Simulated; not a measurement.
# What PBE and CCSD(T) cost for Li3Al

Li3Al has 4 atoms, and is taken here with a charge of −1 and with spin multiplicity 2. A run at the CCSD(T)/def2-TZVPD level (94 basis functions) finished in 7.5 s, on 4 threads of an Arm Neoverse N1, building on an earlier run. Every run below took under a minute.

Neighbour distances: Li–Al 2.72 to 2.77 Å, Li–Li 2.86 to 2.98 Å. Single points, computed with an electronic-structure code. Settings: unrestricted; no search from other starts. Each run used 4 threads of an Arm Neoverse V1.

| Method | Basis | Energy (hartree) | Correlation energy (hartree) | Wall time | Notes |
| --- | --- | --- | --- | --- | --- |
| BLYP-D4 | def2-TZVPD (94 functions) | −264.97191 | – | 2.2 s | started from an earlier run |
| PBE-D4 | def2-TZVPD (94 functions) | −264.78371 | – | 2.6 s | started from an earlier run |
| r²SCAN-D4 | def2-TZVPD (94 functions) | −264.93645 | – | 5.5 s | started from an earlier run; also forces |
| HF | 6-31G (40 functions) | −264.21645 | – | 0.20 s |  |
| LC-ωPBE | def2-TZVPD (94 functions) | −264.83120 | – | 2.7 s | started from an earlier run |
| ωB97M-V | def2-TZVPD (94 functions) | −264.91571 | – | 12 s | started from an earlier run |
| ωB97X-V | def2-TZVPD (94 functions) | −264.89363 | – | 13 s | started from an earlier run |
| B2PLYP | def2-TZVPD (94 functions) | −264.82352 | – | 2.5 s | 5 frozen orbitals; started from an earlier run |
| MP2 | def2-TZVPD (94 functions) | −264.42439 | −0.17540 | 0.45 s | 5 frozen orbitals; started from an earlier run |
| RPA@PBE | def2-TZVPD (94 functions) | −264.64998 | −0.44554 | 2.1 s | 5 frozen orbitals; started from an earlier run |

No ratio to PBE-D4/def2-TZVPD is drawn for the higher levels, because of different settings or a start from an earlier run. The highest filled level lies above zero in at least one run, where the extra charge is then held only by the finite basis. ⟨S²⟩ of the unrestricted determinant reaches 2.30, against 0.75 for a pure spin state.

Another geometry was used too. Neighbour distances: Li–Al 2.71 to 2.88 Å, Li–Li 3.10 Å. Single points, run with an electronic-structure code. Settings: def2-TZVPD (94 functions); unrestricted; no search from other starts; started from an earlier run. Each one ran with 4 threads of an Arm Neoverse N1.

| Method | Energy (hartree) | Correlation energy (hartree) | Wall time | Notes |
| --- | --- | --- | --- | --- |
| PBE-D4 | −264.77970 | – | 2.3 s |  |
| CCSD(T) | −264.47725 | −0.22768 | 7.5 s | 5 frozen orbitals |

No ratio is drawn from the two times, since the runs differ in settings. The highest filled level lies above zero in at least one run, where the extra charge is then held only by the finite basis. ⟨S²⟩ of the unrestricted determinant reaches 2.33, against 0.75 for a pure spin state. The T1 diagnostic reaches 0.096, so coupled cluster is less dependable here than usual.

The CCSD(T)/def2-TZVPD run was launched with `dft run in.yaml --threads 4 --pin off --events-out ev --progress --plain --max-ram 3916MiB`.

Each time is the wall time of a single run on a shared host, where other jobs can slow it. The times of the program are those of a development build of December 2026. Results belong to these settings; their convergence is not shown here.
